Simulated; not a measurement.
# Timings for C2H9AlAs: HF and r²SCAN

C2H9AlAs (SMILES C[AsH+](C)[AlH2]) has 13 atoms, and is taken here with a charge of +1 and with spin multiplicity 1. A run at the r²SCAN-D4/def2-SVP level (123 basis functions) took 1.3 s, on 2 threads of an Intel Xeon Gold 6455B (Sapphire Rapids). Every run below took under ten seconds.

Neighbour distances include: Al–As 2.51 Å, C–As 1.96 Å, As–H 1.48 Å, Al–H 1.53 to 1.54 Å. Single points, run with an electronic-structure code. Hardware for each run: 2 threads of an Intel Xeon Gold 6455B (Sapphire Rapids).
- r²SCAN-D4 (def2-SVP, 123 functions; no search from other starts): 1.3 s; energy −2559.17053 hartree
- HF (STO-3G, 46 functions): 0.22 s; energy −2528.25433 hartree

No ratio is drawn from the two times, since the runs differ in settings.

The r²SCAN-D4/def2-SVP run was launched with `dft run input.yaml --threads 2 --pin off --max-ram 4350MiB --events-out events.jsonl --progress --plain --runs-dir runs`.

Each time is the wall time of a single run on a shared host, where other jobs can slow it. The program was a development build of December 2026, and later builds may differ in speed. Unless noted, its times include a search for a lower state from other starts. The results hold for the settings shown, and need not be converged.
